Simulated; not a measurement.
# AlSnSiH4F at 2 levels of theory: results, times and hardware

AlSnSiH4F (SMILES [F][AlH][SiH2][SnH]) has 8 atoms, and is taken here as neutral and with spin multiplicity 1. A run at the r²SCAN-D4/def2-SVP level (96 basis functions) finished in 1.7 s, on 1 thread of an Intel Xeon 6975P-C (Granite Rapids).

Neighbour distances include: Sn–Si 2.61 Å, Al–Si 2.43 Å, Al–F 1.66 Å, Sn–H 1.81 Å. Single points, computed with an electronic-structure code. Hardware for each run: 1 thread of an Intel Xeon 6975P-C (Granite Rapids).

| Method | Basis | Energy (hartree) | HOMO–LUMO gap (eV) | Wall time | Notes |
| --- | --- | --- | --- | --- | --- |
| r²SCAN-D4 | def2-SVP (96 functions) | −848.24022 | 1.97 | 1.7 s | no search from other starts; core potential |
| HF | STO-3G (54 functions) | −6588.26939 | – | 0.54 s |  |

No ratio is drawn from the two times, since the runs differ in settings.

The r²SCAN-D4/def2-SVP run was launched with `dft run input.yaml --threads 1 --pin off --max-ram 2610MiB --events-out events.jsonl --progress --plain --runs-dir runs`.

Times are wall-clock times, each measured once on a shared host, where other jobs can slow it. The times of the program are those of a development build of December 2026. Unless noted, its times include a search for a lower state from other starts. The results hold for the settings shown, and need not be converged.
